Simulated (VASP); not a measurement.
# What PBEsol and r²SCAN cost for Ba3Zn3

The system is a slab of composition Ba3Zn3. A run at the r²SCAN-D4 level (6 atoms, 3×4×1 k mesh) finished in 9.3 min in VASP, with 1 MPI rank on an Intel Xeon Platinum 8259CL (Cascade Lake).

Cell: 6 atoms, edges of 5.768, 4.079 and 19.768 Å, angles of 90°. Single point with forces and stress, computed with VASP 6.6.1. Settings: plane waves to 520 eV with PAW (Ba_sv, Zn); a 3×4×1 k mesh; no spin polarisation. r²SCAN-D4 took 9.3 min with 1 MPI rank on an Intel Xeon Platinum 8259CL (Cascade Lake). Result: no gap, largest force 0.176 eV/Å.

The time of r²SCAN-D4 includes a first step with PBE, which took 1.8 min.

Another structure of this composition: 6 atoms, edges of 4.079, 4.079 and 30.196 Å, angles of 90°. Single point with forces, stress and fields on a grid, run with VASP 6.6.1. Settings: plane waves to 400 eV with PAW (Ba_sv, Zn); a 15×15×1 k mesh; no spin polarisation. PBEsol took 13 min with 1 MPI rank on an AMD EPYC (Zen 5). Result: no gap, largest force 0.228 eV/Å.

Each step of the r²SCAN-D4 run was launched with `mpirun -np 1 vasp_std > vasp.out`.

Each time is the wall time of a single run on a host shared with other jobs, which makes it rough. The results hold for the settings shown, and need not be converged.
